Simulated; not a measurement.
# Timings for C6H7N2O: r²SCAN, CCSD(T) and more

C6H7N2O (SMILES Cc1occ(C#N)[n+]1C) has 16 atoms, and is taken here with a charge of +1 and with spin multiplicity 1. A run at the CCSD(T)/def2-SVP level (161 basis functions) needed 30 s, on 4 threads of an Intel Xeon Platinum 8375C (Ice Lake). Every run below took under a minute.

Neighbour distances: C–O 1.32 to 1.36 Å, C–N 1.16 to 1.47 Å, C–C 1.36 to 1.48 Å, C–H 1.09 to 1.10 Å. Single points, computed with an electronic-structure code. Hardware for each run: 4 threads of an Intel Xeon Platinum 8375C (Ice Lake).

| Method | Basis | Energy (hartree) | Correlation energy (hartree) | Wall time | Notes |
| --- | --- | --- | --- | --- | --- |
| MP2 | def2-TZVPP (377 functions) | −416.50194 | −1.56078 | 11 s | 9 frozen orbitals |
| CCSD(T) | def2-SVP (161 functions) | −415.85200 | −1.38227 | 30 s | 9 frozen orbitals |

No cost ratio is given, since the runs differ in settings.

Another geometry was used too. Neighbour distances: C–O 1.31 to 1.34 Å, C–N 1.14 to 1.44 Å, C–C 1.36 to 1.47 Å, C–H 1.07 to 1.09 Å. Single point, run with an electronic-structure code. Settings: def2-SVP (161 functions); no search from other starts. r²SCAN-D4 took 1.3 s on 4 threads of an Intel Xeon Platinum 8375C (Ice Lake). Result: energy −416.75044 hartree.

The CCSD(T)/def2-SVP run was launched with `dft run input.yaml --threads 4 --pin off --max-ram 7830MiB --events-out events.jsonl --progress --plain --runs-dir runs`.

Each time is the wall time of a single run on a shared host, where other jobs can slow it. The program was a development build of December 2026, and later builds may differ in speed. Unless noted, its times include a search for a lower state from other starts. Results belong to these settings; their convergence is not shown here.
